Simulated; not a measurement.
# The cost of calculations on CH5Si2

CH5Si2 (SMILES [CH-]=[SiH][SiH3]) has 8 atoms, and is taken here with a charge of −1 and with spin multiplicity 1. A run at the CCSD(T)/def2-TZVPPD level (218 basis functions) took 66 s, on 2 threads of an Arm Neoverse V1. Every run below took under five minutes.

Neighbour distances: Si–Si 2.35 Å, Si–C 1.72 Å, Si–H 1.50 to 1.51 Å, C–H 1.10 Å. Single points, run with an electronic-structure code. Settings: def2-TZVPPD (218 functions). Each run used 2 threads of an Arm Neoverse V1.
- PBE-D4: 3.2 s; energy −619.69965 hartree
- r²SCAN-D4: 5.0 s; energy −619.96951 hartree
- B3LYP-D4: 3.5 s; energy −620.10886 hartree
- PBE0-D4: 3.4 s; energy −619.75310 hartree, HOMO–LUMO gap 4.07 eV
- ωB97M-V: 13 s; energy −619.96781 hartree
- CCSD(T) (11 frozen orbitals): 66 s; energy −619.06340 hartree, correlation energy −0.50657 hartree

At the same numerical settings on the same kind of machine, r²SCAN-D4 took about 1.5 times as long as PBE-D4, ωB97M-V about 3.9 times and CCSD(T) about 20 times.

The CCSD(T) run was launched with `dft run in.yaml --threads 2 --pin off --events-out ev --progress --plain --max-ram 4352MiB`.

Times are wall-clock times, each measured once on a host shared with other jobs, which makes it rough. The times of the program are those of a development build of December 2026. Unless noted, its times include a search for a lower state from other starts. The results hold for the settings shown, and need not be converged.
